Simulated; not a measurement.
# NbH3O4: results and run times by method

NbH3O4 has 8 atoms, and is taken here as neutral and with spin multiplicity 3, which need not be its ground state. A run at the r²SCAN-D4/def2-SVP level (102 basis functions) finished in 9.0 s, on 2 threads of an Arm Neoverse N1. Every run below took under ten seconds.

Neighbour distances: Nb–O 1.73 to 2.04 Å, Nb–H 1.71 Å, O–H 0.96 Å. Single points, computed with an electronic-structure code. Settings: unrestricted. Hardware for each run: 2 threads of an Arm Neoverse N1.
- r²SCAN-D4 (def2-SVP, 102 functions; no search from other starts; core potential): 9.0 s; energy −359.32587 hartree
- HF (STO-3G, 50 functions): 7.8 s; energy −4013.19324 hartree

No ratio is drawn from the two times, since the runs differ in settings. ⟨S²⟩ of the unrestricted determinant reaches 2.24, against 2.00 for a pure spin state.

The r²SCAN-D4/def2-SVP run was launched with `dft run input.yaml --threads 2 --pin off --max-ram 5220MiB --events-out events.jsonl --progress --plain --runs-dir runs`.

Each time is the wall time of a single run on a shared host, where other jobs can slow it. The program was a development build of December 2026, and later builds may differ in speed. Unless noted, its times include a search for a lower state from other starts. Results belong to these settings; their convergence is not shown here.
